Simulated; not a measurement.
Timings for CH5BrSi2: HF and r²SCAN

CH5BrSi2 (SMILES [SiH]C[SiH2]Br) has 9 atoms, and is taken here as neutral and with spin multiplicity 1. A run at the r²SCAN-D4/def2-SVP level (107 basis functions) took 12 s, on 2 threads of an AMD EPYC (Zen 3). Every run below took under a minute.

Neighbour distances: Si–Br 2.24 Å, Si–C 1.89 to 1.93 Å, Si–H 1.45 to 1.49 Å, C–H 1.09 Å. Single points, computed with an electronic-structure code. Hardware for each run: 2 threads of an AMD EPYC (Zen 3).

Method     Basis                     Energy (hartree)  Wall time  Notes
r²SCAN-D4  def2-SVP (107 functions)  −3193.62715       12 s       no search from other starts
HF         STO-3G (46 functions)     −3156.18433       1.8 s

No cost ratio is given, since the runs differ in settings.

The r²SCAN-D4/def2-SVP run was launched with:
    dft run input.yaml --threads 2 --pin off --max-ram 4350MiB --events-out events.jsonl --progress --plain --runs-dir runs

Each time is the wall time of a single run on a shared host, where other jobs can slow it. The program was a development build of December 2026, and later builds may differ in speed. Unless noted, its times include a search for a lower state from other starts. The results hold for the settings shown, and need not be converged.
